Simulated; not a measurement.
# The cost of calculations on Ge32CNH21

The system is a slab of composition Ge32CNH21. A run at the HSE06-D3(BJ) level (55 atoms, 1×1×1 k mesh) took 9.0 s, on one NVIDIA H100 GPU and 4 threads of an AMD EPYC 7R13 (Zen 3). Every run below took under a minute.

Cell: 55 atoms, edges of 11.316, 11.316 and 20.913 Å, angles of 90°. Single points, run with an electronic-structure code. Settings: a 1×1×1 k mesh; no spin polarisation. Each one ran with one NVIDIA H100 GPU and 4 threads of an AMD EPYC 7R13 (Zen 3).
- PBE-D3(BJ) (plane waves to 420 eV with PAW; also forces): 7.1 s; gap 0.56 eV, largest force 0.614 eV/Å
- r²SCAN+rVV10 (plane waves to 500 eV with PAW; also forces): 14 s; gap 0.71 eV, largest force 0.654 eV/Å
- HSE06-D3(BJ) (plane waves to 420 eV with PAW): 9.0 s; gap 1.11 eV

No ratio to PBE-D3(BJ) is drawn for r²SCAN+rVV10 or HSE06-D3(BJ), since the runs differ in settings. From PBE-D3(BJ) to HSE06-D3(BJ) the gap goes from 0.56 to 1.11 eV. The forces show that the atoms are well away from equilibrium.

Times are wall-clock times, each measured once on a shared host, where other jobs can slow it. Other jobs may have used the GPU too. The program was a development build of December 2026, and later builds may differ in speed. Gaps lie between the cell's highest filled and lowest empty level on the k mesh. Results belong to these settings; their convergence is not shown here.
